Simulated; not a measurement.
# How long does MP2 take for C9H22O3Si?

C9H22O3Si (SMILES CCCCCC[Si](OC)(OC)OC) has 35 atoms, and is taken here as neutral and with spin multiplicity 1. A run at the MP2/def2-SVP level (296 basis functions) needed 17 s, on 4 threads of an Arm Neoverse V1, building on an earlier run. Every run below took under five minutes.

Neighbour distances include: Si–O 1.67 to 1.68 Å, Si–C 1.87 Å, C–O 1.41 to 1.42 Å, C–C 1.53 to 1.54 Å. Single points, run with an electronic-structure code. Each one ran with 4 threads of an Arm Neoverse V1.

| Method | Basis | Energy (hartree) | Correlation energy (hartree) | HOMO–LUMO gap (eV) | Dipole (D) | Wall time | Notes |
| --- | --- | --- | --- | --- | --- | --- | --- |
| PBE-D4 | def2-SVP (296 functions) | −870.09552 | – | 6.69 | – | 7.5 s | no search from other starts; started from an earlier run |
| r²SCAN-D4 | def2-TZVP (541 functions) | −871.38270 | – | 7.24 | 0.92 | 34 s | no search from other starts; started from an earlier run; also forces |
| HF | 6-31G (165 functions) | −866.93616 | – | 16.40 | – | 3.2 s | no search from other starts |
| B3LYP-D4 | 6-31G (165 functions) | −871.31540 | – | 8.75 | – | 6.5 s | no search from other starts |
| PBE0-D4 | def2-SVP (296 functions) | −870.19826 | – | 9.10 | – | 16 s | no search from other starts; started from an earlier run |
| ωB97M-V | def2-mTZVPP (380 functions) | −871.40847 | – | – | 1.04 | 70 s | also forces |
| MP2 | def2-SVP (296 functions) | −868.68218 | −1.93654 | – | – | 17 s | 17 frozen orbitals; no search from other starts; started from an earlier run |

At the same numerical settings on the same kind of machine, B3LYP-D4/6-31G took about 2.1 times as long as HF/6-31G. No ratio to HF/6-31G is drawn for PBE0-D4/def2-SVP, ωB97M-V/def2-mTZVPP or MP2/def2-SVP, since the runs differ in settings.

The MP2/def2-SVP run was launched with `dft run in.yaml --threads 4 --pin off --events-out ev --progress --plain --max-ram 6963MiB`.

Times are wall-clock times, each measured once on a host shared with other jobs, which makes it rough. The times of the program are those of a development build of December 2026. Unless noted, its times include a search for a lower state from other starts. Results belong to these settings; their convergence is not shown here.
